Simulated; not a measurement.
# How long does CCSD(T) take for C2H8AlBSi?

C2H8AlBSi has 13 atoms, and is taken here as neutral and with spin multiplicity 1. A run at the CCSD(T)/def2-TZVPP level (289 basis functions) finished in 3.3 min, on 4 threads of an Arm Neoverse V1.

Neighbour distances include: Al–Si 2.39 Å, Si–C 1.90 Å, B–Si 2.12 Å, Al–B 2.33 Å. Single points, computed with an electronic-structure code. Each run used 4 threads of an Arm Neoverse V1.

| Method | Basis | Energy (hartree) | Correlation energy (hartree) | HOMO–LUMO gap (eV) | Dipole (D) | Wall time | Notes |
| --- | --- | --- | --- | --- | --- | --- | --- |
| PBE-D4 | def2-TZVPP (289 functions) | −637.35370 | – | 2.19 | 1.95 | 3.7 s | also forces |
| r²SCAN-D4 | def2-TZVPP (289 functions) | −637.66993 | – | 2.60 | 2.03 | 7.0 s | also forces |
| PBE0-D4 | def2-TZVPP (289 functions) | −637.42419 | – | 4.02 | – | 4.4 s |  |
| ωB97M-V | def2-TZVPP (289 functions) | −637.67958 | – | 7.94 | 1.85 | 18 s | also forces |
| ωB97X-V | def2-TZVPP (289 functions) | −637.67029 | – | 8.26 | – | 12 s |  |
| B2PLYP | def2-TZVPP (289 functions) | −637.43601 | – | – | – | 9.0 s | 13 frozen orbitals |
| MP2 | def2-QZVPP (551 functions) | −636.61875 | −0.69640 | – | – | 34 s | 13 frozen orbitals |
| CCSD(T) | def2-TZVPP (289 functions) | −636.64774 | −0.74580 | – | – | 3.3 min | 13 frozen orbitals |

On like hardware and at like settings, r²SCAN-D4/def2-TZVPP took about 1.9 times as long as PBE-D4/def2-TZVPP, and ωB97M-V/def2-TZVPP about 4.9 times. No ratio to PBE-D4/def2-TZVPP is drawn for the other higher levels, since the runs differ in settings.

The CCSD(T)/def2-TZVPP run was launched with `dft run in.yaml --threads 4 --pin off --events-out ev --progress --plain --max-ram 10444MiB`.

Times are wall-clock times, each measured once on a host shared with other jobs, which makes it rough. The program was a development build of December 2026, and later builds may differ in speed. Unless noted, its times include a search for a lower state from other starts. Results belong to these settings; their convergence is not shown here.
